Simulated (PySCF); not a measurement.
# How long does PBE0 take for C5H15NOSi?

C5H15NOSi (SMILES CCC(C)[SiH](O)NC) has 23 atoms, and is taken here as neutral and with spin multiplicity 1. An NMR calculation at the PBE0/pcSseg-1 level (218 basis functions) finished in 88 s in PySCF, on 1 thread of an Arm Neoverse N1. Every run below took under five minutes.

Neighbour distances include: Si–O 1.67 Å, Si–N 1.73 Å, Si–C 1.89 Å, C–N 1.44 Å. NMR calculations, run with PySCF 2.14.0 (with in-house routines). Settings: pcSseg-1 (218 functions); density fitting. Each one ran with 1 thread of an Arm Neoverse N1.

| Method | Mean C shielding (ppm) | Mean H shielding (ppm) | HOMO–LUMO gap (eV) | Wall time | Notes |
| --- | --- | --- | --- | --- | --- |
| PBE0 | 163.8 | 29.87 | 7.67 | 88 s | also field gradients |
| mPW1PW91 | 162.9 | 29.93 | 7.71 | 78 s |  |

No ratio is drawn from the two times, since the runs differ in settings.

Each time is the wall time of a single run on a shared host, where other jobs can slow it. The results hold for the settings shown, and need not be converged.
